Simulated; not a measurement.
# The cost of calculations on Li2H

Li2H has 3 atoms, and is taken here with a charge of +1 and with spin multiplicity 1. A run at the PBE0-D4/aug-cc-pVTZ level (115 basis functions) needed 2.3 s, on 1 thread of an Arm Neoverse N1. Every run below took under ten seconds.

No bond of normal length joins Li, H and Li, which come within 2.03 Å. Single points with forces, run with an electronic-structure code. Settings: aug-cc-pVTZ (115 functions). Hardware for each run: 1 thread of an Arm Neoverse N1.

| Method | Energy (hartree) | Wall time |
| --- | --- | --- |
| HF | −15.28688 | 0.68 s |
| PBE0-D4 | −15.38103 | 2.3 s |

No ratio is drawn from the two times, because of a very short run.

The PBE0-D4 run was launched with `dft run input.yaml --threads 1 --pin off --max-ram 2560MiB --backend cpu --events-out ev --progress --plain --runs-dir out`.

Times are wall-clock times, each measured once on a host shared with other jobs, which makes it rough. The program was a development build of December 2026, and later builds may differ in speed. Unless noted, its times include a search for a lower state from other starts. Results belong to these settings; their convergence is not shown here.
